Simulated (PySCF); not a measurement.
What PBE and TPSSh cost for ErO4

ErO4 has 5 atoms, and is taken here with a charge of −1 and with spin multiplicity 1. A run at the TPSSh level (89 basis functions) finished in 4.8 s in PySCF, on 2 threads of an Arm Neoverse V1, building on an earlier run. Every run below took under ten seconds.

Neighbour distances: Er–O 2.11 Å, O–O 1.52 Å. Single points with forces, run with PySCF 2.14.0. Settings: Er lcecp-1-SVP with ECP57, O def2-SVP (89 functions); density fitting; 11 f electrons in the core, outside the multiplicity; started from an earlier run. Hardware for each run: 2 threads of an Arm Neoverse V1.

Method  Energy (hartree)  HOMO–LUMO gap (eV)  Wall time
BP86    −338.96941        1.25                4.0 s
PBE     −338.61264        1.15                4.0 s
M06-L   −338.85043        2.49                5.3 s
TPSSh   −338.88296        2.31                4.8 s

No ratio to PBE is drawn for M06-L or TPSSh, because of a start from an earlier run. The highest filled level lies above zero in at least one run, where the extra charge is then held only by the finite basis.

The TPSSh run was launched with:
    OMP_NUM_THREADS=2 python run.py

Each time is the wall time of a single run on a host shared with other jobs, which makes it rough. Results belong to these settings; their convergence is not shown here.
